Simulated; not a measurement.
The cost of calculations on CH8BInSi

CH8BInSi has 12 atoms, and is taken here as neutral and with spin multiplicity 1. A geometry optimisation at the PBE0/def2-mTZVP level (120 basis functions) needed 36 s, on 2 threads of an AMD EPYC 9R45 (Zen 5).

Neighbour distances at the start include: In–Si 3.11 Å, In–C 2.13 Å, B–Si 1.91 Å, B–C 1.56 Å. Geometry optimisations, run with an electronic-structure code. Settings: core potential.

Method  Basis                       Energy (hartree)  Dipole (D)  Wall time  Hardware
PBE-D4  def2-SVP (112 functions)    −546.94159        0.99        33 s       4 threads, Intel Xeon Platinum 8259CL (Cascade Lake)
PBE0    def2-mTZVP (120 functions)  −547.14351        0.98        36 s       2 threads, AMD EPYC 9R45 (Zen 5)

No cost ratio is given, since the runs differ in hardware and settings.

The PBE0/def2-mTZVP run was launched with:
    dft run input.yaml --threads 2 --pin off --max-ram 3072MiB --backend cpu --events-out ev --progress --plain --runs-dir out

Each time is the wall time of a single run on a host shared with other jobs, which makes it rough. The times of the program are those of a development build of December 2026. Unless noted, its times include a search for a lower state from other starts. The results hold for the settings shown, and need not be converged.
